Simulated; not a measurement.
# Timings for AlBNH4OF: B3LYP5 and CCSD

AlBNH4OF (SMILES OB(F)[NH][AlH2]) has 9 atoms, and is taken here as neutral and with spin multiplicity 3, which need not be its ground state. A run at the CCSD/cc-pVDZ level (94 basis functions) took 2.2 min, on 2 threads of an Arm Neoverse V1.

Neighbour distances include: Al–N 1.79 Å, B–F 1.35 Å, B–O 1.36 Å, B–N 1.41 Å. Single points, run with an electronic-structure code. Settings: unrestricted. Each run used 2 threads of an Arm Neoverse V1.
- B3LYP5 (def2-mTZVPP, 133 functions; also forces): 11 s; energy −499.45523 hartree, dipole 2.83 D
- CCSD (cc-pVDZ, 94 functions; 9 frozen orbitals): 2.2 min; energy −498.39016 hartree, correlation energy −0.69172 hartree

No ratio is drawn from the two times, since the runs differ in settings.

The CCSD/cc-pVDZ run was launched with `dft run in.yaml --threads 2 --pin off --events-out ev --progress --plain --max-ram 4352MiB`.

Times are wall-clock times, each measured once on a host shared with other jobs, which makes it rough. The program was a development build of December 2026, and later builds may differ in speed. Unless noted, its times include a search for a lower state from other starts. The results hold for the settings shown, and need not be converged.
